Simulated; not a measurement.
# Timings for In32HO48: PBE, HSE06 and more

The system is a supercell of composition In32HO48. A run at the HSE06 level (81 atoms, 1×1×1 k mesh) needed 27 s, on one NVIDIA H100 GPU and 4 threads of an AMD EPYC 7R13 (Zen 3).

Cell: 81 atoms, edges of 10.289 Å, angles of 90°, 13.45 Å³ per atom. Single points with forces, run with an electronic-structure code. Settings: spin-polarised; total moment held. Hardware for each run: one NVIDIA H100 GPU and 4 threads of an AMD EPYC 7R13 (Zen 3).

| Method | Basis | k mesh | Gap (eV) | Largest force (eV/Å) | Net moment (μB) | Wall time |
| --- | --- | --- | --- | --- | --- | --- |
| PBE | PAW (an earlier set), 420 eV | 1×1×1 shifted | 0.03 | 0.056 | 1.00 | 5.6 s |
| r²SCAN | PAW (an earlier set), 500 eV | 1×1×1 | 0.04 | 0.383 | 1.00 | 8.3 s |
| HSE06 | PAW (an earlier set), 420 eV | 1×1×1 | 0.25 | 0.598 | 1.00 | 27 s |

No ratio to PBE is drawn for r²SCAN or HSE06, since the runs differ in settings. At one k point in this cell, the results of HSE06 may be off.

Another structure of this composition, at the start: 81 atoms, edges of 10.161 Å, angles of 90°, 12.95 Å³ per atom. Relaxation of the atoms, computed with an electronic-structure code. Further output: populations and analysis of states. Settings: plane waves to 420 eV with PAW; a 1×1×1 shifted k mesh; spin-polarised; symmetry off. HSE06 took 2.0 min on one NVIDIA GB300 GPU and 8 threads of an Arm Neoverse V2. Result: gap 2.76 eV, net moment 1.00 μB.

The HSE06 (relaxation) run was launched with `dft run in.yaml --threads 8 --pin off --max-ram 118750MiB --runs-dir r --events-out ev --progress --plain --backend cuda --devices 0,`.

Each time is the wall time of a single run on a shared host, where other jobs can slow it. Other jobs may have used the GPU too. The times of the program are those of a development build of December 2026. With spin, its times can include a search for a lower state. Gaps lie between the cell's highest filled and lowest empty level on the k mesh. The results hold for the settings shown, and need not be converged.
